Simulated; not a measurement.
# Timings for CHFO: HF and r²SCAN

CHFO has 4 atoms, and is taken here with a charge of −1 and with spin multiplicity 2. A run at the r²SCAN-D4/def2-SVPD level (74 basis functions) needed 1.9 s, on 1 thread of an Arm Neoverse V2. Every run below took under ten seconds.

Neighbour distances: C–O 1.21 Å, C–H 1.14 Å. No bond of normal length joins CHO and F, which come within 1.68 Å. Single points, computed with an electronic-structure code. Settings: unrestricted. Each run used 1 thread of an Arm Neoverse V2.

| Method | Basis | Energy (hartree) | Wall time | Notes |
| --- | --- | --- | --- | --- |
| r²SCAN-D4 | def2-SVPD (74 functions) | −213.48995 | 1.9 s | no search from other starts |
| HF | STO-3G (16 functions) | −209.49916 | 0.16 s |  |

No ratio is drawn from the two times, since the runs differ in settings.

The r²SCAN-D4/def2-SVPD run was launched with `dft run input.yaml --threads 1 --pin off --max-ram 2610MiB --events-out events.jsonl --progress --plain --runs-dir runs`.

Times are wall-clock times, each measured once on a shared host, where other jobs can slow it. The times of the program are those of a development build of December 2026. Unless noted, its times include a search for a lower state from other starts. The results hold for the settings shown, and need not be converged.
